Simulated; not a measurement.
# What PBE and CCSD(T) cost for C2H3IO

C2H3IO (SMILES CI.[C-]#[O+]) has 7 atoms, and is taken here as neutral and with spin multiplicity 1. A run at the CCSD(T)/def2-TZVPPD level (224 basis functions) finished in 94 s, on 4 threads of an Intel Xeon Platinum 8488C (Sapphire Rapids). Every run below took under five minutes.

Neighbour distances: C–I 2.13 Å, C–O 1.12 Å, C–H 1.09 Å. No bond of normal length joins CO and CH3I, which come within 2.80 Å. Single points, computed with an electronic-structure code. Settings: core potential. Hardware for each run: 4 threads of an Intel Xeon Platinum 8488C (Sapphire Rapids).

| Method | Basis | Energy (hartree) | Correlation energy (hartree) | HOMO–LUMO gap (eV) | Wall time | Notes |
| --- | --- | --- | --- | --- | --- | --- |
| BLYP-D4 | def2-TZVPPD (224 functions) | −450.91267 | – | – | 1.9 s |  |
| PBE-D4 | def2-TZVPPD (224 functions) | −450.80247 | – | – | 1.6 s |  |
| B97M-V | def2-TZVPPD (224 functions) | −450.96084 | – | – | 5.5 s |  |
| r²SCAN-D4 | def2-TZVPPD (224 functions) | −451.02400 | – | – | 2.6 s |  |
| HSE06-D4 | def2-TZVPPD (224 functions) | −450.82253 | – | – | 2.5 s |  |
| PBE0-D4 | def2-TZVPPD (224 functions) | −450.83220 | – | 6.38 | 2.3 s |  |
| ωB97M-V | def2-TZVPPD (224 functions) | −450.92789 | – | – | 6.0 s |  |
| B2PLYP | def2-TZVPPD (224 functions) | −450.71852 | – | – | 5.5 s | 7 frozen orbitals |
| MP2 | def2-QZVPPD (382 functions) | −450.33067 | −1.24748 | – | 13 s | 7 frozen orbitals |
| CCSD(T) | def2-TZVPPD (224 functions) | −450.14165 | −1.06625 | – | 94 s | 7 frozen orbitals |

On like hardware and at like settings, ωB97M-V/def2-TZVPPD took about 3.8 times as long as PBE-D4/def2-TZVPPD, B2PLYP/def2-TZVPPD about 3.4 times and CCSD(T)/def2-TZVPPD about 59 times. No ratio to PBE-D4/def2-TZVPPD is drawn for MP2/def2-QZVPPD, since the runs differ in settings.

The CCSD(T)/def2-TZVPPD run was launched with `dft run in.yaml --threads 4 --pin off --events-out ev --progress --plain --max-ram 9574MiB`.

Each time is the wall time of a single run on a host shared with other jobs, which makes it rough. The program was a development build of December 2026, and later builds may differ in speed. Unless noted, its times include a search for a lower state from other starts. The results hold for the settings shown, and need not be converged.
